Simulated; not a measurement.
What PBE and CCSD(T) cost for SiNH6Cl

SiNH6Cl has 9 atoms, and is taken here as neutral and with spin multiplicity 1. A run at the CCSD(T)/def2-TZVPP level (199 basis functions) needed 51 s, on 2 threads of an Arm Neoverse V1.

Neighbour distances: Si–Cl 2.11 Å, Si–H 1.48 Å, N–H 1.01 Å. No bond of normal length joins SiH3Cl and NH3, which come within 2.45 Å. Single points, run with an electronic-structure code. Each run used 2 threads of an Arm Neoverse V1.

Method     Basis                       Energy (hartree)  Correlation energy (hartree)  HOMO–LUMO gap (eV)  Wall time  Notes
LDA        def2-TZVPP (199 functions)  −804.99178        –                             –                   1.3 s
PBE-D4     def2-TZVPP (199 functions)  −807.73495        –                             –                   2.0 s
B97M-V     def2-TZVPP (199 functions)  −807.94396        –                             –                   8.5 s
r²SCAN-D4  def2-TZVPP (199 functions)  −808.05764        –                             –                   4.0 s
HF         STO-3G (29 functions)       −797.43637        –                             –                   0.10 s
B3LYP-D4   def2-TZVPP (199 functions)  −808.20163        –                             –                   2.5 s
PBE0-D4    def2-TZVPP (199 functions)  −807.80966        –                             8.10                2.9 s
ωB97M-V    def2-TZVPP (199 functions)  −808.06540        –                             –                   9.0 s
PBE-QIDH   def2-TZVPP (199 functions)  −807.63331        –                             –                   4.9 s      11 frozen orbitals
MP2        def2-QZVPP (377 functions)  −807.10610        −0.61043                      –                   18 s       11 frozen orbitals
RPA@PBE    def2-TZVPP (199 functions)  −807.40835        −0.97764                      –                   4.3 s      11 frozen orbitals
CCSD(T)    def2-TZVPP (199 functions)  −807.10484        −0.63407                      –                   51 s       11 frozen orbitals

On like hardware and at like settings, PBE-QIDH/def2-TZVPP took about 2.5 times as long as PBE-D4/def2-TZVPP, RPA@PBE/def2-TZVPP about 2.2 times and CCSD(T)/def2-TZVPP about 26 times. No ratio to PBE-D4/def2-TZVPP is drawn for MP2/def2-QZVPP, since the runs differ in settings.

The CCSD(T)/def2-TZVPP run was launched with:
    dft run in.yaml --threads 2 --pin off --events-out ev --progress --plain --max-ram 4352MiB

Each time is the wall time of a single run on a shared host, where other jobs can slow it. The times of the program are those of a development build of December 2026. Unless noted, its times include a search for a lower state from other starts. The results hold for the settings shown, and need not be converged.
